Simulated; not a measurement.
# How long does CCSD(T) take for AlBNHS?

AlBNHS (SMILES [Al][NH]B=S) has 5 atoms, and is taken here as neutral and with spin multiplicity 1. A run at the CCSD(T)/def2-TZVPP level (160 basis functions) finished in 62 s, on 1 thread of an AMD EPYC (Zen 3).

Neighbour distances: B–S 1.63 Å, Al–N 1.87 Å, B–N 1.38 Å, N–H 1.02 Å. Single points, run with an electronic-structure code. Each run used 1 thread of an AMD EPYC (Zen 3).

| Method | Basis | Energy (hartree) | Correlation energy (hartree) | HOMO–LUMO gap (eV) | Dipole (D) | Wall time | Notes |
| --- | --- | --- | --- | --- | --- | --- | --- |
| PBE0 | def2-TZVPD (172 functions) | −720.59937 | – | 5.04 | 4.18 | 15 s | also forces |
| CCSD(T) | def2-TZVPP (160 functions) | −719.87052 | −0.56819 | – | – | 62 s | 12 frozen orbitals |

No cost ratio is given, since the runs differ in settings.

Another geometry was used too. Neighbour distances: B–S 1.61 Å, Al–N 1.83 Å, B–N 1.39 Å, N–H 1.02 Å. Single point, computed with an electronic-structure code. Settings: def2-SVP (69 functions); no search from other starts. r²SCAN-D4 took 3.0 s on 1 thread of an AMD EPYC (Zen 3). Result: energy −720.53774 hartree.

The CCSD(T)/def2-TZVPP run was launched with `dft run input.yaml --threads 1 --pin off --max-ram 2610MiB --events-out events.jsonl --progress --plain --runs-dir runs`.

Each time is the wall time of a single run on a host shared with other jobs, which makes it rough. The times of the program are those of a development build of December 2026. Unless noted, its times include a search for a lower state from other starts. The results hold for the settings shown, and need not be converged.
